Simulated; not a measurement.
# La3GaP4: results and run times by method

The system is a crystal of composition La3GaP4. A run at the r²SCAN level (8 atoms, 6×6×6 k mesh) took 31 s, on 2 threads of an Arm Neoverse V1.

Cell: 8 atoms, space group I4/mmm, edges of 7.163 Å, angles of 130.4°, 130.4° and 72.8°, 26.03 Å³ per atom. Single points with forces, stress and bands on a path, run with an electronic-structure code. Settings: a 6×6×6 k mesh; no spin polarisation. Each run used 2 threads of an Arm Neoverse V1.

| Method | Basis | Gap (eV) | Pressure (GPa) | Largest force (eV/Å) | Wall time |
| --- | --- | --- | --- | --- | --- |
| PBE | PAW, 420 eV | none | 0.0 | 0.144 | 13 s |
| r²SCAN | PAW, 500 eV | none | 0.0 | 0.002 | 31 s |

No cost ratio is given, since the runs differ in settings.

The r²SCAN run was launched with `dft run input.yaml --threads 2 --pin off --max-ram 3686MiB --backend cpu --events-out ev --progress --plain --runs-dir out`.

Each time is the wall time of a single run on a host shared with other jobs, which makes it rough. The program was a development build of December 2026, and later builds may differ in speed. Results belong to these settings; their convergence is not shown here.
